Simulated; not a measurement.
# Tb6: results and run times by method

The system is a slab of composition Tb6. A run at the r²SCAN level (6 atoms, 11×11×1 k mesh) finished in 5.3 min, on 4 threads of an Intel Xeon Platinum 8488C (Sapphire Rapids). Every run below took under ten minutes.

Cell: 6 atoms, edges of 3.462, 3.462 and 37.904 Å, angles of 90°, 90° and 60°. Single point with forces and populations, computed with an electronic-structure code. Settings: plane waves to 420 eV with PAW (an earlier set); an 11×11×1 k mesh; spin-polarised. PBEsol took 6.1 min on 4 threads of an Intel Xeon Platinum 8488C (Sapphire Rapids). Result: no gap, net moment 36.35 μB.

Another structure of this composition: 6 atoms, edges of 3.625, 3.625 and 30.466 Å, angles of 90°, 90° and 60°. Single point with forces and populations, computed with an electronic-structure code. Settings: plane waves to 500 eV with PAW (an earlier set); an 11×11×1 k mesh; spin-polarised. r²SCAN took 5.3 min on 4 threads of an Intel Xeon Platinum 8488C (Sapphire Rapids). Result: no gap, net moment 40.84 μB.

The r²SCAN run was launched with `dft run input.yaml --threads 4 --pin off --max-ram 10240MiB --backend cpu --events-out ev --progress --plain --runs-dir out`.

Times are wall-clock times, each measured once on a shared host, where other jobs can slow it. The program was a development build of December 2026, and later builds may differ in speed. With spin, its times can include a search for a lower state. Some runs may not have reached the lowest state. Results belong to these settings; their convergence is not shown here.
